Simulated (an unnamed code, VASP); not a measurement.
# Timings for SnSe2: r²SCAN

The system is a crystal of composition SnSe2. A relaxation of cell and atoms at the r²SCAN+rVV10 level (3 atoms, 8×8×8 k mesh) finished in 53 s in the unnamed code, on 2 threads of an AMD EPYC 7R13 (Zen 3).

Starting cell: 3 atoms, space group I4/mmm, edges of 5.586 Å, angles of 138°, 138° and 60.9°, 25.70 Å³ per atom. Relaxation of cell and atoms, computed with the unnamed code. Further output: fields on a grid. Settings: plane waves to 500 eV with PAW; an 8×8×8 k mesh; no spin polarisation. r²SCAN+rVV10 took 53 s on 2 threads of an AMD EPYC 7R13 (Zen 3). Result: relaxed volume 27.00 Å³/atom, no gap.

The cell is the same as at the start above. Single point with forces and stress, run with VASP 6.6.1. Settings: plane waves to 500 eV with PAW (Se, Sn_d); an 8×8×8 k mesh; no spin polarisation; PBEsol with 1 MPI rank on an AMD EPYC (Zen 5). Result: no gap, pressure 0.1 GPa, largest force 0.039 eV/Å.

The r²SCAN+rVV10 run was launched with `dft run input.yaml --threads 2 --pin off --max-ram 29491MiB --backend cpu --events-out ev --progress --plain --runs-dir out`.

Each time is the wall time of a single run on a host shared with other jobs, which makes it rough. The unnamed code was a development build of December 2026, and later builds may differ in speed. Results belong to these settings; their convergence is not shown here.
